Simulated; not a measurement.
# Si22H28: results and run times by method

Si22H28 has 50 atoms, and is taken here as neutral and with spin multiplicity 1. A run at the RPA@PBE/def2-SVP level (536 basis functions) took 9.0 s, on one NVIDIA H100 GPU and 2 threads of an AMD EPYC 7R13 (Zen 3), building on an earlier run. Every run below took under a minute.

Neighbour distances: Si–Si 2.35 to 2.36 Å, Si–H 1.51 Å. Single points, computed with an electronic-structure code. Settings: no search from other starts. Hardware for each run: one NVIDIA H100 GPU and 2 threads of an AMD EPYC 7R13 (Zen 3).

| Method | Basis | Energy (hartree) | Correlation energy (hartree) | HOMO–LUMO gap (eV) | Dipole (D) | Wall time | Notes |
| --- | --- | --- | --- | --- | --- | --- | --- |
| PBE-D4 | def2-SVP (536 functions) | −6380.81685 | – | 4.07 | – | 7.0 s | density fitting; started from an earlier run |
| B97M-V | def2-SVP (536 functions) | −6382.41801 | – | 4.43 | – | 12 s | density fitting; started from an earlier run |
| r²SCAN-D4 | def2-SVP (536 functions) | −6383.49680 | – | 4.42 | 0.08 | 11 s | density fitting; started from an earlier run; also forces |
| HF | 6-31G (342 functions) | −6371.91528 | – | 10.79 | – | 6.5 s |  |
| B3LYP-D4 | 6-31G (342 functions) | −6385.68020 | – | 5.83 | – | 8.5 s |  |
| PBE0-D4 | def2-SVP (536 functions) | −6381.46939 | – | 5.67 | – | 6.5 s | density fitting; started from an earlier run |
| ωB97M-V | def2-SVP (536 functions) | −6383.47168 | – | 9.02 | – | 15 s | density fitting; started from an earlier run |
| B2PLYP | def2-SVP (536 functions) | −6381.08397 | – | – | – | 19 s | 110 frozen orbitals; density fitting; started from an earlier run; also forces |
| MP2 | def2-SVP (536 functions) | −6373.14271 | −2.13404 | – | – | 9.5 s | 110 frozen orbitals; started from an earlier run |
| RPA@PBE | def2-SVP (536 functions) | −6374.74210 | −3.98634 | – | – | 9.0 s | 110 frozen orbitals; started from an earlier run |

No ratio to PBE-D4/def2-SVP is drawn for the higher levels, because of different settings or a start from an earlier run.

The RPA@PBE/def2-SVP run was launched with `dft run in.yaml --threads 2 --pin off --events-out ev --progress --plain --max-ram 32768MiB --backend cuda --devices 0, --max-vram 18GiB`.

Each time is the wall time of a single run on a host shared with other jobs, which makes it rough. Other jobs may have used the GPU too. The program was a development build of December 2026, and later builds may differ in speed. The results hold for the settings shown, and need not be converged.
